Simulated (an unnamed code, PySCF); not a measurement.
# C4H4FNOS at 4 levels of theory: results, times and hardware

C4H4FNOS (SMILES FCOc1nccs1) has 12 atoms, and is taken here as neutral and with spin multiplicity 1. A run at the CCSD(T)/def2-SVP level (136 basis functions) took 20 s in the unnamed code, on 4 threads of an Arm Neoverse V2.

Neighbour distances include: C–S 1.74 to 1.75 Å, C–F 1.36 Å, C–O 1.34 to 1.40 Å, C–N 1.29 to 1.38 Å. Single points, run with the unnamed code. Each run used 4 threads of an Arm Neoverse V2.

| Method | Basis | Energy (hartree) | Correlation energy (hartree) | Wall time | Notes |
| --- | --- | --- | --- | --- | --- |
| MP2 | def2-TZVPP (315 functions) | −781.70589 | −1.48431 | 6.9 s | 12 frozen orbitals |
| CCSD(T) | def2-SVP (136 functions) | −780.88789 | −1.26024 | 20 s | 12 frozen orbitals |

No ratio is drawn from the two times, since the runs differ in settings.

Another geometry was used too. Neighbour distances include: C–S 1.73 to 1.75 Å, C–F 1.36 Å, C–O 1.34 to 1.39 Å, C–N 1.28 to 1.36 Å. TDDFT calculation with polarisability, run with PySCF 2.14.0 (with in-house routines). Settings: def2-SVPD (205 functions); density fitting; PBE0 (6 singlets and 2 triplets). Result: lowest singlet excitation 5.55 eV, HOMO–LUMO gap 6.30 eV.

Another geometry was used too. Neighbour distances include: C–S 1.73 to 1.75 Å, C–F 1.35 Å, C–O 1.33 to 1.40 Å, C–N 1.28 to 1.36 Å. Single point, run with the unnamed code. Settings: def2-SVP (136 functions); no search from other starts. r²SCAN-D4 took 1.5 s on 4 threads of an Arm Neoverse V2. Result: energy −782.18520 hartree.

The CCSD(T)/def2-SVP run was launched with `dft run input.yaml --threads 4 --pin off --max-ram 7830MiB --events-out events.jsonl --progress --plain --runs-dir runs`.

Each time is the wall time of a single run on a shared host, where other jobs can slow it. The unnamed code was a development build of December 2026, and later builds may differ in speed. Unless noted, its times include a search for a lower state from other starts. Results belong to these settings; their convergence is not shown here.
